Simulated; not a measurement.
# How long does r²SCAN take for LiH4O2I?

The system is a periodic cell of composition LiH4O2I. A run at the r²SCAN level (16 atoms, 5×4×4 k mesh) needed 95 s, on 1 thread of an Arm Neoverse V1. Every run below took under ten minutes.

Cell: 16 atoms, space group P-1, edges of 5.454, 6.842 and 6.970 Å, angles of 61.9°, 80.7° and 67°, 13.20 Å³ per atom. Single points with forces, stress, populations and field gradients, computed with an electronic-structure code. Settings: a 5×4×4 k mesh. Each one ran with 1 thread of an Arm Neoverse V1.

| Method | Basis | Gap (eV) | Pressure (GPa) | Largest force (eV/Å) | Wall time | Notes |
| --- | --- | --- | --- | --- | --- | --- |
| PBE+SOC | fully relativistic PAW, 420 eV | 3.63 | 0.5 | 0.021 | 6.5 min | noncollinear spin |
| r²SCAN | PAW, 500 eV | 4.42 | −1.1 | 0.479 | 95 s | no spin polarisation; also fields on a grid |

No ratio is drawn from the two times, since the runs differ in settings.

The r²SCAN run was launched with `dft run input.yaml --threads 1 --pin off --max-ram 3072MiB --backend cpu --events-out ev --progress --plain --runs-dir out`.

Times are wall-clock times, each measured once on a shared host, where other jobs can slow it. The times of the program are those of a development build of December 2026. With spin, its times can include a search for a lower state. Gaps are read on the k mesh, which can miss the band edges. Results belong to these settings; their convergence is not shown here.
